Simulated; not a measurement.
MgGa15N15: results and run times by method

The system is a supercell of composition MgGa15N15 with a charge of +1 per cell. A run at the HSE06 level (31 atoms, 1×1×1 shifted k mesh) took 49 s, on one NVIDIA H100 GPU and 2 threads of an AMD EPYC 7R13 (Zen 3), building on an earlier run.

Cell: 31 atoms, edges of 6.437, 6.437 and 10.487 Å, angles of 90°, 90° and 120°, 12.14 Å³ per atom. Single points with forces, computed with an electronic-structure code. Settings: a 1×1×1 shifted k mesh; spin-polarised; total moment held. Each one ran with one NVIDIA H100 GPU and 2 threads of an AMD EPYC 7R13 (Zen 3).

Method  Basis                         Gap (eV)  Largest force (eV/Å)  Net moment (μB)  Wall time  Notes
PBE     PAW (an earlier set), 550 eV  0.78      0.015                 1.00             14 s
r²SCAN  PAW (an earlier set), 500 eV  1.14      0.228                 1.00             11 s
HSE06   PAW (an earlier set), 420 eV  1.69      0.354                 1.00             49 s       started from an earlier run; also populations, field gradients and analysis of states

No ratio to PBE is drawn for r²SCAN or HSE06, since the runs differ in settings. At one k point in this cell, the results of HSE06 may be off.

Times are wall-clock times, each measured once on a host shared with other jobs, which makes it rough. Other jobs may have used the GPU too. The times of the program are those of a development build of December 2026. With spin, its times can include a search for a lower state. Gaps lie between the cell's highest filled and lowest empty level on the k mesh. The 1×1×1 mesh is coarse, and a denser one would cost more. Results belong to these settings; their convergence is not shown here.
